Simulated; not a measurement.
# How long does PBE0 take for NbB6?

NbB6 has 7 atoms, and is taken here with a charge of +1 and with spin multiplicity 1. A run at the PBE0-D4/def2-TZVP level (226 basis functions) needed 6.0 s, on 4 threads of an Arm Neoverse V1. Every run below took under ten seconds.

Neighbour distances: Nb–B 1.99 to 2.13 Å, B–B 1.53 to 1.81 Å. Single points, computed with an electronic-structure code. Settings: def2-TZVP (226 functions); no search from other starts; core potential. Hardware for each run: 4 threads of an Arm Neoverse V1.
- PBE-D4 (started from an earlier run): 8.5 s; energy −205.37370 hartree
- r²SCAN-D4 (started from an earlier run): 7.0 s; energy −205.49661 hartree, HOMO–LUMO gap 0.33 eV
- PBE0-D4: 6.0 s; energy −205.33880 hartree, HOMO–LUMO gap 1.66 eV

No ratio to PBE-D4 is drawn for r²SCAN-D4 or PBE0-D4, because of different settings or a start from an earlier run.

The PBE0-D4 run was launched with `dft run in.yaml --threads 4 --pin off --events-out ev --progress --plain --max-ram 4787MiB`.

Times are wall-clock times, each measured once on a host shared with other jobs, which makes it rough. The program was a development build of December 2026, and later builds may differ in speed. Results belong to these settings; their convergence is not shown here.
